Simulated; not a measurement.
# The cost of calculations on Ga6Al

Ga6Al has 7 atoms, and is taken here with a charge of +1 and with spin multiplicity 1. A run at the B2PLYP/def2-TZVP level (325 basis functions) needed 56 s, on 4 threads of an Intel Xeon Platinum 8259CL (Cascade Lake), building on an earlier run. Every run below took under a minute.

Neighbour distances: Ga–Ga 2.52 to 2.84 Å, Ga–Al 2.53 to 2.82 Å. Single points, computed with an electronic-structure code. Settings: def2-TZVP (325 functions); no search from other starts. Each run used 4 threads of an Intel Xeon Platinum 8259CL (Cascade Lake).
- PBE-D4 (started from an earlier run): 11 s; energy −11789.64285 hartree, HOMO–LUMO gap 0.99 eV
- PBE0-D4: 39 s; energy −11789.85655 hartree, HOMO–LUMO gap 2.13 eV
- B2PLYP (59 frozen orbitals; started from an earlier run): 56 s; energy −11789.17243 hartree

No ratio to PBE-D4 is drawn for PBE0-D4 or B2PLYP, because of different settings or a start from an earlier run.

The B2PLYP run was launched with `dft run in.yaml --threads 4 --pin off --events-out ev --progress --plain --max-ram 6963MiB`.

Times are wall-clock times, each measured once on a shared host, where other jobs can slow it. The times of the program are those of a development build of December 2026. The results hold for the settings shown, and need not be converged.
